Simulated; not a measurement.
# As3Te2: results and run times by method

As3Te2 has 5 atoms, and is taken here with a charge of −1 and with spin multiplicity 3, which need not be its ground state. A run at the PBE0-D4/def2-TZVPD level (280 basis functions) finished in 50 s, on 4 threads of an Arm Neoverse V1. Every run below took under a minute.

Neighbour distances: As–Te 2.57 to 2.69 Å, As–As 2.49 to 2.50 Å. Single points, computed with an electronic-structure code. Settings: def2-TZVPD (280 functions); unrestricted; no search from other starts; core potential. Each run used 4 threads of an Arm Neoverse V1.

| Method | Energy (hartree) | Wall time | Notes |
| --- | --- | --- | --- |
| PBE-D4 | −7242.86762 | 18 s | started from an earlier run |
| r²SCAN-D4 | −7244.04317 | 42 s | started from an earlier run |
| PBE0-D4 | −7243.07575 | 50 s |  |

No ratio to PBE-D4 is drawn for r²SCAN-D4 or PBE0-D4, because of different settings or a start from an earlier run. The highest filled level lies above zero in at least one run, where the extra charge is then held only by the finite basis.

The PBE0-D4 run was launched with `dft run in.yaml --threads 4 --pin off --events-out ev --progress --plain --max-ram 4787MiB`.

Each time is the wall time of a single run on a host shared with other jobs, which makes it rough. The program was a development build of December 2026, and later builds may differ in speed. Results belong to these settings; their convergence is not shown here.
